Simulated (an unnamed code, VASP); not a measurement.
# Timings for Ba2SiS4: PBE and r²SCAN

The system is a periodic cell of composition Ba2SiS4. A run at the r²SCAN level (28 atoms, 3×4×3 k mesh) took 4.6 min in the unnamed code, on 1 thread of an Arm Neoverse V1.

Cell: 28 atoms, space group Pnma, edges of 8.984, 6.823 and 12.255 Å, angles of 90°, 26.83 Å³ per atom. Single points with forces and stress, run with the unnamed code. Settings: no spin polarisation.

| Method | Basis | k mesh | Gap (eV) | Pressure (GPa) | Largest force (eV/Å) | Wall time | Hardware | Notes |
| --- | --- | --- | --- | --- | --- | --- | --- | --- |
| PBE | PAW, 420 eV | 2×4×2 | 3.08 | 0.4 | 0.304 | 42 s | 1 thread, AMD EPYC 9R14 (Zen 4) |  |
| r²SCAN | PAW, 500 eV | 3×4×3 | 3.54 | −0.3 | 0.069 | 4.6 min | 1 thread, Arm Neoverse V1 | also populations and field gradients |

No ratio is drawn from the two times, since the runs differ in hardware and settings.

The cell is the same as above. Single point with forces, stress and field gradients, computed with VASP 6.6.1. Settings: plane waves to 440 eV with PAW (Ba_sv, S, Si); a 3×4×3 k mesh; no spin polarisation; r²SCAN on one NVIDIA H100 GPU and 4 MPI ranks on an AMD EPYC 7R13 (Zen 3). Result: gap 3.53 eV, pressure 0.0 GPa, largest force 0.022 eV/Å.

The r²SCAN (unnamed code) run was launched with `dft run input.yaml --threads 1 --pin off --max-ram 2560MiB --backend cpu --events-out ev --progress --plain --runs-dir out`.

Each time is the wall time of a single run on a shared host, where other jobs can slow it. The unnamed code was a development build of December 2026, and later builds may differ in speed. Gaps are read on the k mesh, which can miss the band edges. Results belong to these settings; their convergence is not shown here.
